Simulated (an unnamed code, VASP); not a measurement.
# Mo3Pt at 2 levels of theory: results, times and hardware

The system is a crystal of composition Mo3Pt. A relaxation of cell and atoms at the r²SCAN level (4 atoms, 12×12×12 k mesh) needed 27 min in VASP, with 1 MPI rank on an AMD EPYC (Zen 5).

Starting cell: 4 atoms, space group Fm-3m, edges of 4.458 Å, angles of 60°, 15.66 Å³ per atom. Relaxation of cell and atoms, run with VASP 6.6.1. Settings: plane waves to 550 eV with PAW (Mo_sv, Pt); a 12×12×12 k mesh; no spin polarisation. r²SCAN took 27 min with 1 MPI rank on an AMD EPYC (Zen 5). Result: relaxed volume 15.71 Å³/atom, no gap.

The time of r²SCAN includes a first relaxation with PBE, which took 4.9 min.

Starting cell: 4 atoms, space group Fm-3m, edges of 4.577 Å, angles of 60°, 16.95 Å³ per atom. Relaxation of cell and atoms, run with the unnamed code. Settings: plane waves to 420 eV with PAW; a 5×5×5 k mesh; no spin polarisation; PBE. Result: relaxed volume 15.89 Å³/atom, no gap.

Each step of the r²SCAN run was launched with `mpirun -np 1 vasp_std > vasp.out`.

Each time is the wall time of a single run on a shared host, where other jobs can slow it. Results belong to these settings; their convergence is not shown here.
